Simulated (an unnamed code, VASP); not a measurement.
# LiMg15O16 at 3 levels of theory: results, times and hardware

The system is a supercell of composition LiMg15O16 with a charge of −1 per cell. A run at the HSE06 level (32 atoms, 1×1×1 shifted k mesh) took 60 s in the unnamed code, on one NVIDIA H100 GPU and 2 threads of an AMD EPYC 7R13 (Zen 3), building on an earlier run.

Cell: 32 atoms, edges of 7.369 Å, angles of 109.5°, 9.63 Å³ per atom. Single points with forces, run with the unnamed code. Settings: a 1×1×1 shifted k mesh; no spin polarisation. Each run used one NVIDIA H100 GPU and 2 threads of an AMD EPYC 7R13 (Zen 3).

| Method | Basis | Gap (eV) | Largest force (eV/Å) | Wall time | Notes |
| --- | --- | --- | --- | --- | --- |
| PBE | PAW (an earlier set), 550 eV | 6.95 | 0.024 | 12 s |  |
| r²SCAN | PAW (an earlier set), 500 eV | 7.86 | 0.094 | 4.7 s |  |
| HSE06 | PAW (an earlier set), 420 eV | 8.80 | 0.109 | 60 s | started from an earlier run; also populations and analysis of states |

No ratio to PBE is drawn for r²SCAN or HSE06, since the runs differ in settings.

The cell is the same as above. Single points with forces and stress, computed with VASP 6.6.1. Settings: a 1×1×1 shifted k mesh; no spin polarisation; symmetry off. Each run used 1 MPI rank on an AMD EPYC (Zen 5).

| Method | Basis | Largest force (eV/Å) | Notes |
| --- | --- | --- | --- |
| PBE | PAW (Li_sv, Mg, O), 650 eV | 0.034 |  |
| r²SCAN | PAW (Li_sv, Mg, O), 720 eV | 0.124 | also fields on a grid |
| HSE06 | PAW (Li_sv, Mg, O), 650 eV | 0.114 | PRECFOCK = Fast |

Another structure of this composition, at the start: 32 atoms, edges of 7.282 Å, angles of 109.5°, 9.29 Å³ per atom. Relaxation of the atoms, run with the unnamed code. Further output: fields on a grid. Settings: plane waves to 500 eV with PAW; a 2×2×2 shifted k mesh; no spin polarisation. r²SCAN took 27 s on 8 threads of an Intel Xeon at 2.7 GHz. Result: gap 7.11 eV.

The r²SCAN (unnamed code, relaxation) run was launched with `dft run input.yaml --threads 8 --pin off --max-ram 20480MiB --backend cpu --events-out ev --progress --plain --runs-dir out`.

Times are wall-clock times, each measured once on a shared host, where other jobs can slow it. Other jobs may have used the GPU too. The unnamed code was a development build of December 2026, and later builds may differ in speed. Gaps lie between the cell's highest filled and lowest empty level on the k mesh. The 1×1×1 mesh is coarse, and a denser one would cost more. The results hold for the settings shown, and need not be converged.
